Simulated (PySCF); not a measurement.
# What BP86 and PBE0 cost for CH7NOSSi3

CH7NOSSi3 (SMILES N#C[SiH2]S[SiH2]O[SiH3]) has 14 atoms, and is taken here as neutral and with spin multiplicity 1. An NMR calculation at the PBE0/pcSseg-1 level (182 basis functions) took 23 s in PySCF, on 1 thread of an Arm Neoverse V2. Every run below took under a minute.

Neighbour distances include: Si–S 2.14 to 2.16 Å, Si–O 1.60 to 1.63 Å, Si–C 1.87 Å, C–N 1.15 Å. NMR calculations, computed with PySCF 2.14.0 (with in-house routines). Settings: density fitting. Each one ran with 1 thread of an Arm Neoverse V2.
- BP86 (6-31++G**, 184 functions; continuum solvent, acetonitrile): 18 s; mean C shielding 84.2 ppm, mean H shielding 26.23 ppm, HOMO–LUMO gap 4.55 eV
- PBE0 (pcSseg-1, 182 functions; also field gradients): 23 s; mean C shielding 65.2 ppm, mean H shielding 26.39 ppm, HOMO–LUMO gap 6.78 eV
- ωB97X-D (pcSseg-1, 182 functions; also field gradients): 32 s; mean C shielding 64.4 ppm, mean H shielding 26.62 ppm, HOMO–LUMO gap 10.37 eV

No ratio to BP86/6-31++G** is drawn for PBE0/pcSseg-1 or ωB97X-D/pcSseg-1, since the runs differ in settings.

Each time is the wall time of a single run on a host shared with other jobs, which makes it rough. The results hold for the settings shown, and need not be converged.
